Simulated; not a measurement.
# Timings for InSi2HF2: HF and r²SCAN

InSi2HF2 (SMILES F[Si]#[SiH-][In+][F]) has 6 atoms, and is taken here as neutral and with spin multiplicity 1. A run at the r²SCAN-D4/def2-SVP level (95 basis functions) finished in 1.8 s, on 1 thread of an Intel Xeon 6975P-C (Granite Rapids). Every run below took under ten seconds.

Neighbour distances include: In–Si 2.97 Å, In–F 2.20 Å, Si–Si 2.32 Å, Si–F 1.75 Å. Single points, run with an electronic-structure code. Each run used 1 thread of an Intel Xeon 6975P-C (Granite Rapids).

| Method | Basis | Energy (hartree) | HOMO–LUMO gap (eV) | Wall time | Notes |
| --- | --- | --- | --- | --- | --- |
| r²SCAN-D4 | def2-SVP (95 functions) | −969.00455 | 0.66 | 1.8 s | no search from other starts; core potential |
| HF | STO-3G (56 functions) | −6450.58104 | – | 0.86 s |  |

No cost ratio is given, since the runs differ in settings.

The r²SCAN-D4/def2-SVP run was launched with `dft run input.yaml --threads 1 --pin off --max-ram 2610MiB --events-out events.jsonl --progress --plain --runs-dir runs`.

Times are wall-clock times, each measured once on a shared host, where other jobs can slow it. The program was a development build of December 2026, and later builds may differ in speed. Unless noted, its times include a search for a lower state from other starts. Results belong to these settings; their convergence is not shown here.
